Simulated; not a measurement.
# Timings for CH3AgI: PBE, CCSD(T) and more

CH3AgI has 6 atoms, and is taken here with a charge of +1 and with spin multiplicity 1. A run at the CCSD(T)/def2-TZVPPD level (203 basis functions) finished in 1.8 min, on 4 threads of an Intel Xeon Platinum 8259CL (Cascade Lake). Every run below took under five minutes.

Neighbour distances: Ag–I 2.67 Å, C–I 2.15 Å, C–H 1.08 to 1.09 Å. Single points, computed with an electronic-structure code. Settings: core potential. Hardware for each run: 4 threads of an Intel Xeon Platinum 8259CL (Cascade Lake).

| Method | Basis | Energy (hartree) | Correlation energy (hartree) | HOMO–LUMO gap (eV) | Wall time | Notes |
| --- | --- | --- | --- | --- | --- | --- |
| BLYP-D4 | def2-TZVPPD (203 functions) | −484.28200 | – | – | 2.2 s |  |
| PBE-D4 | def2-TZVPPD (203 functions) | −484.32944 | – | – | 1.9 s |  |
| B97M-V | def2-TZVPPD (203 functions) | −484.35999 | – | – | 8.0 s |  |
| r²SCAN-D4 | def2-TZVPPD (203 functions) | −484.52188 | – | – | 3.2 s |  |
| B3LYP-D4 | def2-TZVPPD (203 functions) | −484.54329 | – | – | 2.5 s |  |
| PBE0-D4 | def2-TZVPPD (203 functions) | −484.34791 | – | 4.88 | 2.7 s |  |
| ωB97M-V | def2-TZVPPD (203 functions) | −484.27607 | – | – | 7.5 s |  |
| B2PLYP | def2-TZVPPD (203 functions) | −484.09485 | – | – | 4.6 s | 5 frozen orbitals |
| MP2 | def2-QZVPPD (341 functions) | −483.79750 | −1.58552 | – | 11 s | 5 frozen orbitals |
| CCSD(T) | def2-TZVPPD (203 functions) | −483.52304 | −1.31596 | – | 1.8 min | 5 frozen orbitals |

With matching settings and hardware, ωB97M-V/def2-TZVPPD took about 3.9 times as long as PBE-D4/def2-TZVPPD, B2PLYP/def2-TZVPPD about 2.4 times and CCSD(T)/def2-TZVPPD about 56 times. No ratio to PBE-D4/def2-TZVPPD is drawn for MP2/def2-QZVPPD, since the runs differ in settings.

The CCSD(T)/def2-TZVPPD run was launched with `dft run in.yaml --threads 4 --pin off --events-out ev --progress --plain --max-ram 9574MiB`.

Times are wall-clock times, each measured once on a host shared with other jobs, which makes it rough. The program was a development build of December 2026, and later builds may differ in speed. Unless noted, its times include a search for a lower state from other starts. The results hold for the settings shown, and need not be converged.
